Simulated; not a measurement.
# Timings for LiCrRh2: PBE and r²SCAN

The system is a crystal of composition LiCrRh2. A relaxation of cell and atoms at the r²SCAN level (4 atoms, 14×14×14 k mesh) finished in 3.2 min, on 1 thread of an Arm Neoverse V2. Every run below took under five minutes.

Starting cell: 4 atoms, space group Fm-3m, edges of 4.165 Å, angles of 60°, 12.77 Å³ per atom. Relaxations of cell and atoms, computed with an electronic-structure code. Further output: populations. Settings: a 14×14×14 k mesh; spin-polarised.
- PBE (plane waves to 420 eV with PAW): 93 s on 1 thread of an Arm Neoverse V1; relaxed volume 12.70 Å³/atom, no gap, net moment 1.26 μB
- r²SCAN (plane waves to 500 eV with PAW): 3.2 min on 1 thread of an Arm Neoverse V2; relaxed volume 12.73 Å³/atom, no gap, net moment 2.13 μB

No ratio is drawn from the two times, since the runs differ in hardware and settings.

The r²SCAN run was launched with `dft run input.yaml --threads 1 --pin off --max-ram 2560MiB --backend cpu --events-out ev --progress --plain --runs-dir out`.

Each time is the wall time of a single run on a shared host, where other jobs can slow it. The times of the program are those of a development build of December 2026. With spin, its times can include a search for a lower state. Some runs may not have reached the lowest state. The results hold for the settings shown, and need not be converged.
